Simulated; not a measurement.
GeSi9H16 at 10 levels of theory: results, times and hardware

GeSi9H16 has 26 atoms, and is taken here as neutral and with spin multiplicity 1. A run at the MP2/def2-QZVPP level (1145 basis functions) finished in 36 s, on one NVIDIA H100 GPU and 5 threads of an AMD EPYC 7R13 (Zen 3).

Neighbour distances: Ge–Si 2.38 Å, Si–Si 2.35 to 2.37 Å, Ge–H 1.54 Å, Si–H 1.50 Å. Single points, run with an electronic-structure code. Each one ran with one NVIDIA H100 GPU and 5 threads of an AMD EPYC 7R13 (Zen 3).

Method     Basis                        Energy (hartree)  Dipole (D)  Wall time  Notes
LDA        def2-TZVPP                   −4678.55023       0.10        9.9 s      also forces
PBE-D4     def2-TZVPP                   −4690.59447       0.11        5.7 s      also forces
B97M-V     def2-TZVPP                   −4691.19171       0.15        9.9 s      also forces
r²SCAN-D4  def2-TZVPP                   −4691.99257       0.08        7.6 s      also forces
B3LYP-D4   def2-TZVPP                   −4692.51322       0.07        11 s       also forces
PBE0-D4    def2-TZVPP                   −4690.91339       0.09        12 s       also forces
ωB97M-V    def2-TZVPP                   −4691.86730       0.10        18 s       also forces
B2PLYP     def2-TZVPP                   −4690.72686       –           14 s
MP2        def2-QZVPP (1145 functions)  −4687.02860       –           36 s
CCSD(T)    def2-TZVP (423 functions)    −4686.72831       –           31 s

No ratio to PBE-D4/def2-TZVPP is drawn for the higher levels, because of different settings or a GPU on a shared host.

Each time is the wall time of a single run on a shared host, where other jobs can slow it. Other jobs may have used the GPU too. The times of the program are those of a development build of December 2026. Unless noted, its times include a search for a lower state from other starts. The results hold for the settings shown, and need not be converged.
